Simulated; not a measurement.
Si3Te2: results and run times by method

Si3Te2 has 5 atoms, and is taken here as neutral and with spin multiplicity 1. A run at the CCSD(T)/def2-TZVP level (211 basis functions) finished in 2.6 min, on 4 threads of an Arm Neoverse V2, building on an earlier run. Every run below took under five minutes.

Neighbour distances: Si–Te 2.31 Å, Si–Si 2.24 to 2.45 Å. Single points, run with an electronic-structure code. Settings: def2-TZVP (211 functions); no search from other starts; core potential; started from an earlier run. Each one ran with 4 threads of an Arm Neoverse V2.

Method     Energy (hartree)  Correlation energy (hartree)  HOMO–LUMO gap (eV)  Dipole (D)  Wall time  Notes
PBE-D4     −1404.15552       –                             0.95                1.02        2.7 s      also forces
r²SCAN-D4  −1404.71673       –                             1.09                –           6.0 s
PBE0-D4    −1404.24594       –                             2.18                –           6.5 s
ωB97M-V    −1404.44857       –                             5.44                –           14 s
B2PLYP     −1403.86289       –                             –                   –           8.0 s      23 frozen orbitals
CCSD(T)    −1402.06083       −1.26101                      –                   –           2.6 min    23 frozen orbitals

No ratio to PBE-D4 is drawn for the higher levels, since the runs differ in settings.

The CCSD(T) run was launched with:
    dft run in.yaml --threads 4 --pin off --events-out ev --progress --plain --max-ram 4787MiB

Times are wall-clock times, each measured once on a shared host, where other jobs can slow it. The program was a development build of December 2026, and later builds may differ in speed. Results belong to these settings; their convergence is not shown here.
